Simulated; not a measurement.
# Timings for Mg2SiH4: PBE, CCSD(T) and more

Mg2SiH4 has 7 atoms, and is taken here as neutral and with spin multiplicity 1. A run at the CCSD(T)/def2-TZVPP level (162 basis functions) took 17 s, on 2 threads of an Intel Xeon 6975P-C (Granite Rapids). Every run below took under a minute.

Neighbour distances: Mg–Si 2.64 Å, Mg–Mg 2.80 Å, Si–H 1.54 Å, Mg–H 1.70 to 1.89 Å. Single points, run with an electronic-structure code. Settings: def2-TZVPP (162 functions). Hardware for each run: 2 threads of an Intel Xeon 6975P-C (Granite Rapids).
- PBE-D4: 1.0 s; energy −691.55912 hartree
- r²SCAN-D4: 1.8 s; energy −691.87621 hartree
- B3LYP-D4: 1.4 s; energy −692.04681 hartree
- PBE0-D4: 1.3 s; energy −691.62743 hartree, HOMO–LUMO gap 2.48 eV
- ωB97M-V: 4.2 s; energy −691.90516 hartree
- CCSD(T) (7 frozen orbitals): 17 s; energy −690.99582 hartree, correlation energy −0.59707 hartree

On like hardware and at like settings, r²SCAN-D4 took about 1.8 times as long as PBE-D4, ωB97M-V about 4.2 times and CCSD(T) about 17 times.

The CCSD(T) run was launched with `dft run in.yaml --threads 2 --pin off --events-out ev --progress --plain --max-ram 4352MiB`.

Times are wall-clock times, each measured once on a shared host, where other jobs can slow it. The program was a development build of December 2026, and later builds may differ in speed. Unless noted, its times include a search for a lower state from other starts. The results hold for the settings shown, and need not be converged.
